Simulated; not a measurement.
# The cost of calculations on GaPHS

GaPHS has 4 atoms, and is taken here with a charge of +1 and with spin multiplicity 3, which need not be its ground state. A run at the CCSDT(Q)/cc-pVDZ level (68 basis functions) needed 6.0 min, on 1 thread of an Arm Neoverse N1. Every run below took under ten minutes.

Neighbour distances: Ga–S 2.02 Å, Ga–P 2.27 Å, P–H 1.43 Å. Single points, computed with an electronic-structure code. Hardware for each run: 1 thread of an Arm Neoverse N1.

| Method | Basis | Energy (hartree) | Correlation energy (hartree) | Wall time | Notes |
| --- | --- | --- | --- | --- | --- |
| LDA | cc-pVDZ (68 functions) | −2658.96723 | – | 8.5 s | unrestricted |
| PBE | cc-pVDZ (68 functions) | −2664.02592 | – | 15 s | unrestricted |
| r²SCAN | cc-pVDZ (68 functions) | −2664.57959 | – | 74 s | unrestricted; also forces |
| HF | cc-pVDZ (68 functions) | −2661.80976 | – | 17 s | unrestricted |
| B3LYP | cc-pVDZ (68 functions) | −2664.72962 | – | 18 s | unrestricted |
| PBE0 | cc-pVDZ (68 functions) | −2664.12710 | – | 25 s | unrestricted; also forces |
| ωB97M-V | cc-pVDZ (68 functions) | −2664.50015 | – | 1.9 min | unrestricted; also forces |
| B2PLYP | cc-pVDZ (68 functions) | −2663.96146 | – | 42 s | 24 frozen orbitals; unrestricted |
| MP2 | cc-pVDZ (68 functions) | −2662.04411 | −0.23435 | 17 s | 24 frozen orbitals; unrestricted |
| RPA@PBE | cc-pVDZ (68 functions) | −2662.21817 | −0.45703 | 28 s | 24 frozen orbitals; unrestricted |
| SC-NEVPT2(6,5) | STO-3G (37 functions) | −2631.60928 | – | 32 s | frozen core; restricted open-shell |
| CCSD(T) | cc-pVDZ (68 functions) | −2662.09578 | −0.28602 | 80 s | 24 frozen orbitals; unrestricted; also forces |
| CCSDT(Q) | cc-pVDZ (68 functions) | −2662.09818 | −0.28841 | 6.0 min | 24 frozen orbitals; unrestricted |

No ratio to PBE/cc-pVDZ is drawn for the higher levels, because of different settings or searches for a lower state. CCSDT(Q)/cc-pVDZ lies 2.40 millihartree below CCSD(T)/cc-pVDZ.

The CCSDT(Q)/cc-pVDZ run was launched with `dft run in.yaml --threads 1 --pin off --events-out ev --progress --plain --max-ram 2393MiB`.

Each time is the wall time of a single run on a host shared with other jobs, which makes it rough. The program was a development build of December 2026, and later builds may differ in speed. Unless noted, its times include a search for a lower state from other starts. Results belong to these settings; their convergence is not shown here.
